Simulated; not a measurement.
# The cost of calculations on BSiSbNH8

BSiSbNH8 (SMILES N[BH][SbH2+][SiH3]) has 12 atoms, and is taken here with a charge of +1 and with spin multiplicity 3, which need not be its ground state. A run at the PBE0/def2-TZVPD level (245 basis functions) took 66 s, on 2 threads of an Intel Xeon Platinum 8375C (Ice Lake). Every run below took under five minutes.

Neighbour distances include: Si–Sb 2.61 Å, B–Sb 2.28 Å, B–N 1.37 Å, Sb–H 1.69 Å. Single point, computed with an electronic-structure code. Settings: def2-TZVPD (245 functions); unrestricted; core potential. PBE0 took 66 s on 2 threads of an Intel Xeon Platinum 8375C (Ice Lake). Result: energy −613.55282 hartree.

Another geometry was used too. Neighbour distances include: Si–Sb 2.62 Å, B–Sb 2.21 Å, B–N 1.36 Å, Sb–H 1.66 Å. Single point, run with an electronic-structure code. Settings: def2-SVP (112 functions); unrestricted; no search from other starts; core potential. r²SCAN-D4 took 4.8 s on 2 threads of an Intel Xeon Platinum 8375C (Ice Lake). Result: energy −613.58439 hartree.

The PBE0/def2-TZVPD run was launched with `dft run input.yaml --threads 2 --pin off --max-ram 4350MiB --events-out events.jsonl --progress --plain --runs-dir runs`.

Each time is the wall time of a single run on a host shared with other jobs, which makes it rough. The program was a development build of December 2026, and later builds may differ in speed. Unless noted, its times include a search for a lower state from other starts. Results belong to these settings; their convergence is not shown here.
